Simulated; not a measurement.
# What r²SCAN and CCSD(T) cost for AlSiNH5Cl3

AlSiNH5Cl3 (SMILES Cl[SiH2][NH2+][AlH-]([Cl])[Cl]) has 11 atoms, and is taken here as neutral and with spin multiplicity 1. A run at the CCSD(T)/def2-SVP level (129 basis functions) took 12 s, on 2 threads of an Intel Xeon 6975P-C (Granite Rapids). Every run below took under a minute.

Neighbour distances include: Si–Cl 2.08 Å, Al–Cl 2.15 to 2.17 Å, Si–N 1.83 Å, Al–N 2.05 Å. Single points, run with an electronic-structure code. Each run used 2 threads of an Intel Xeon 6975P-C (Granite Rapids).
- PBE0 (def2-SVPD, 189 functions; also forces): 6.3 s; energy −1969.16472 hartree, HOMO–LUMO gap 7.61 eV, dipole 4.14 D
- MP2 (def2-TZVPP, 311 functions; 26 frozen orbitals): 9.3 s; energy −1968.05270 hartree, correlation energy −0.99255 hartree
- CCSD(T) (def2-SVP, 129 functions; 26 frozen orbitals): 12 s; energy −1967.15643 hartree, correlation energy −0.82246 hartree

No ratio to PBE0/def2-SVPD is drawn for MP2/def2-TZVPP or CCSD(T)/def2-SVP, since the runs differ in settings.

Another geometry was used too. Neighbour distances include: Si–Cl 1.98 Å, Al–Cl 2.04 to 2.05 Å, Si–N 1.79 Å, Al–N 2.14 Å. Single point, computed with an electronic-structure code. Settings: def2-SVP (129 functions); no search from other starts. r²SCAN-D4 took 1.8 s on 2 threads of an Intel Xeon 6975P-C (Granite Rapids). Result: energy −1969.71172 hartree.

The CCSD(T)/def2-SVP run was launched with `dft run input.yaml --threads 2 --pin off --max-ram 4350MiB --events-out events.jsonl --progress --plain --runs-dir runs`.

Times are wall-clock times, each measured once on a shared host, where other jobs can slow it. The times of the program are those of a development build of December 2026. Unless noted, its times include a search for a lower state from other starts. Results belong to these settings; their convergence is not shown here.
